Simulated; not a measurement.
# How long does r²SCAN take for Zr2Sb?

The system is a crystal of composition Zr2Sb. A relaxation of cell and atoms at the r²SCAN level (6 atoms, 12×12×12 k mesh) finished in 2.1 min, on 4 threads of an Arm Neoverse V1. Every run below took under five minutes.

Starting cell: 6 atoms, space group I4/mmm, edges of 8.505 Å, angles of 151.9°, 151.9° and 40.2°, 22.73 Å³ per atom. Relaxations of cell and atoms, run with an electronic-structure code. Settings: a 12×12×12 k mesh; no spin polarisation.

| Method | Basis | Relaxed volume (Å³/atom) | Gap (eV) | Wall time | Hardware | Notes |
| --- | --- | --- | --- | --- | --- | --- |
| PBE | PAW, 420 eV | 22.76 | none | 91 s | 4 threads, Arm Neoverse V2 | also fields on a grid |
| r²SCAN | PAW, 500 eV | 22.68 | none | 2.1 min | 4 threads, Arm Neoverse V1 |  |

No cost ratio is given, since the runs differ in hardware and settings.

The r²SCAN run was launched with `dft run input.yaml --threads 4 --pin off --max-ram 8192MiB --backend cpu --events-out ev --progress --plain --runs-dir out`.

Each time is the wall time of a single run on a host shared with other jobs, which makes it rough. The times of the program are those of a development build of December 2026. Results belong to these settings; their convergence is not shown here.
